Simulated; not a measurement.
What PBE and r²SCAN cost for Ag2O3

The system is a crystal of composition Ag2O3. A relaxation of cell and atoms at the r²SCAN level (10 atoms, 7×7×7 k mesh) needed 42 s, on 4 threads of an Intel Xeon Platinum 8259CL (Cascade Lake).

Starting cell: 10 atoms, space group Pn-3m, edges of 4.904 Å, angles of 90°, 11.79 Å³ per atom. Relaxations of cell and atoms, run with an electronic-structure code. Settings: no spin polarisation.

Method  Basis                         k mesh  Relaxed volume (Å³/atom)  Gap (eV)  Wall time  Hardware
PBE     PAW, 420 eV                   4×4×4   13.11                     none      70 s       1 thread, Intel Xeon at 2.5 GHz (Skylake/Cascade Lake)
r²SCAN  PAW (an earlier set), 500 eV  7×7×7   12.67                     none      42 s       4 threads, Intel Xeon Platinum 8259CL (Cascade Lake)

No ratio is drawn from the two times, since the runs differ in hardware and settings.

The r²SCAN run was launched with:
    dft run input.yaml --threads 4 --pin off --max-ram 10240MiB --backend cpu --events-out ev --progress --plain --runs-dir out

Each time is the wall time of a single run on a shared host, where other jobs can slow it. The program was a development build of December 2026, and later builds may differ in speed. Results belong to these settings; their convergence is not shown here.
